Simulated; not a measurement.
# Timings for AlN2HSeF: r²SCAN, CCSD(T) and more

AlN2HSeF has 6 atoms, and is taken here as neutral and with spin multiplicity 2. A run at the CCSD(T)/def2-SVP level (97 basis functions) took 38 s, on 2 threads of an Arm Neoverse V1. Every run below took under a minute.

Neighbour distances include: Al–Se 2.29 Å, Al–F 1.66 Å, Al–N 1.96 Å, N–N 1.18 Å. Single points, run with an electronic-structure code. Settings: unrestricted. Each one ran with 2 threads of an Arm Neoverse V1.

| Method | Basis | Energy (hartree) | Correlation energy (hartree) | Dipole (D) | Wall time | Notes |
| --- | --- | --- | --- | --- | --- | --- |
| PBE0 | def2-TZVPD (223 functions) | −2853.51256 | – | 1.15 | 19 s | also forces |
| MP2 | def2-TZVPP (197 functions) | −2851.85729 | −0.96017 | – | 20 s | 17 frozen orbitals |
| CCSD(T) | def2-SVP (97 functions) | −2851.06512 | −0.81825 | – | 38 s | 17 frozen orbitals |

No ratio to PBE0/def2-TZVPD is drawn for MP2/def2-TZVPP or CCSD(T)/def2-SVP, since the runs differ in settings.

Another geometry was used too. Neighbour distances include: Al–Se 2.28 Å, Al–F 1.65 Å, Al–N 1.92 Å, N–N 1.19 Å. Single point, computed with an electronic-structure code. Settings: def2-SVP (97 functions); unrestricted; no search from other starts. r²SCAN-D4 took 3.6 s on 2 threads of an Arm Neoverse V1. Result: energy −2853.36229 hartree.

The CCSD(T)/def2-SVP run was launched with `dft run input.yaml --threads 2 --pin off --max-ram 4350MiB --events-out events.jsonl --progress --plain --runs-dir runs`.

Each time is the wall time of a single run on a host shared with other jobs, which makes it rough. The program was a development build of December 2026, and later builds may differ in speed. Unless noted, its times include a search for a lower state from other starts. Results belong to these settings; their convergence is not shown here.
